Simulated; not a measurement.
# CH4BBrS: results and run times by method

CH4BBrS (SMILES CB(S)Br) has 8 atoms, and is taken here as neutral and with spin multiplicity 3, which need not be its ground state. A run at the PBE0-DH/def2-TZVP level (171 basis functions) took 37 s, on 2 threads of an AMD EPYC 7R13 (Zen 3).

Neighbour distances include: B–Br 1.93 Å, B–S 1.78 Å, B–C 1.56 Å, S–H 1.34 Å. Single points, computed with an electronic-structure code. Settings: unrestricted. Each run used 2 threads of an AMD EPYC 7R13 (Zen 3).
- RPBE-D4 (cc-pVDZ, 93 functions): 25 s; energy −3037.42419 hartree
- PBE0-DH (def2-TZVP, 171 functions; 16 frozen orbitals; also forces): 37 s; energy −3037.01795 hartree

No ratio is drawn from the two times, since the runs differ in settings.

The PBE0-DH/def2-TZVP run was launched with `dft run in.yaml --threads 2 --pin off --events-out ev --progress --plain --max-ram 32768MiB --backend cpu`.

Times are wall-clock times, each measured once on a shared host, where other jobs can slow it. The times of the program are those of a development build of December 2026. Unless noted, its times include a search for a lower state from other starts. Results belong to these settings; their convergence is not shown here.
